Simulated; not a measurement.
# B2SiH4: results and run times by method

B2SiH4 has 7 atoms, and is taken here as neutral and with spin multiplicity 1. A run at the CCSD(T)/def2-TZVPP level (160 basis functions) finished in 11 s, on 2 threads of an Arm Neoverse V2.

Neighbour distances: B–Si 1.83 to 1.97 Å, B–B 1.61 Å, Si–H 1.49 to 1.66 Å, B–H 1.18 to 1.29 Å. Single points, run with an electronic-structure code. Settings: def2-TZVPP (160 functions). Each run used 2 threads of an Arm Neoverse V2.

| Method | Energy (hartree) | Correlation energy (hartree) | HOMO–LUMO gap (eV) | Wall time | Notes |
| --- | --- | --- | --- | --- | --- |
| PBE-D4 | −341.29531 | – | – | 1.2 s |  |
| r²SCAN-D4 | −341.46664 | – | – | 2.4 s |  |
| B3LYP-D4 | −341.56453 | – | – | 1.8 s |  |
| PBE0-D4 | −341.33379 | – | 5.67 | 1.7 s |  |
| ωB97M-V | −341.46653 | – | – | 6.0 s |  |
| CCSD(T) | −340.93209 | −0.39472 | – | 11 s | 7 frozen orbitals |

With matching settings and hardware, r²SCAN-D4 took about 2.0 times as long as PBE-D4, ωB97M-V about 5.0 times and CCSD(T) about 9.2 times.

The CCSD(T) run was launched with `dft run in.yaml --threads 2 --pin off --events-out ev --progress --plain --max-ram 4352MiB`.

Times are wall-clock times, each measured once on a shared host, where other jobs can slow it. The program was a development build of December 2026, and later builds may differ in speed. Unless noted, its times include a search for a lower state from other starts. Results belong to these settings; their convergence is not shown here.
